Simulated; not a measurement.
What revPBE and B3LYP cost for AlSiH4OF3

AlSiH4OF3 has 10 atoms, and is taken here as neutral and with spin multiplicity 1. A geometry optimisation at the B3LYP/6-31G* level (106 basis functions) finished in 2.0 min, on 2 threads of an Arm Neoverse V1.

Neighbour distances at the start include: Al–F 1.64 Å, Si–O 1.66 Å, Al–O 1.75 Å, Si–H 1.48 to 1.49 Å. No bond of normal length joins AlSiH3OF2 and HF, which come within 2.21 Å. Geometry optimisation, computed with an electronic-structure code. Settings: 6-31G* (106 functions). B3LYP took 2.0 min on 2 threads of an Arm Neoverse V1. Result: energy −909.36861 hartree, dipole 5.61 D.

Neighbour distances at the start include: Al–F 1.66 Å, Si–O 1.68 Å, Al–O 1.76 Å, Si–H 1.50 Å. No bond of normal length joins AlSiH3OF2 and HF, which come within 2.21 Å. Geometry optimisation, run with an electronic-structure code. Settings: 6-31G* (106 functions). revPBE-D4 took 67 s on 2 threads of an Arm Neoverse V1. Result: energy −909.08342 hartree, dipole 5.19 D.

The B3LYP run was launched with:
    dft run input.yaml --threads 2 --pin off --max-ram 3072MiB --backend cpu --events-out ev --progress --plain --runs-dir out

Times are wall-clock times, each measured once on a shared host, where other jobs can slow it. The program was a development build of December 2026, and later builds may differ in speed. Unless noted, its times include a search for a lower state from other starts. The results hold for the settings shown, and need not be converged.
